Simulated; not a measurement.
The cost of calculations on LiZn15O16

The system is a supercell of composition LiZn15O16 with a charge of +1 per cell. A run at the HSE06 level (32 atoms, 1×1×1 shifted k mesh) needed 4.5 min, on 8 threads of an AMD EPYC 7R43 (Zen 3), building on an earlier run.

Cell: 32 atoms, edges of 6.560, 6.560 and 10.588 Å, angles of 90°, 90° and 120°, 12.33 Å³ per atom. Single points with forces, run with an electronic-structure code. Settings: a 1×1×1 shifted k mesh; spin-polarised; total moment held. Each one ran with 8 threads of an AMD EPYC 7R43 (Zen 3).

Method  Basis                         Gap (eV)  Largest force (eV/Å)  Net moment (μB)  Wall time  Notes
PBE     PAW (an earlier set), 550 eV  0.17      0.021                 2.00             24 s
r²SCAN  PAW (an earlier set), 500 eV  0.23      0.230                 2.00             28 s
HSE06   PAW (an earlier set), 420 eV  0.63      0.522                 2.00             4.5 min    started from an earlier run; also populations, field gradients and analysis of states

No ratio to PBE is drawn for r²SCAN or HSE06, since the runs differ in settings. At one k point in this cell, the results of HSE06 may be off.

The HSE06 run was launched with:
    dft run input.yaml --threads 8 --pin off --max-ram 19783MiB --backend cpu --events-out ev --progress --plain --runs-dir out

Each time is the wall time of a single run on a host shared with other jobs, which makes it rough. The program was a development build of December 2026, and later builds may differ in speed. With spin, its times can include a search for a lower state. Gaps lie between the cell's highest filled and lowest empty level on the k mesh. The 1×1×1 mesh is coarse, and a denser one would cost more. Results belong to these settings; their convergence is not shown here.
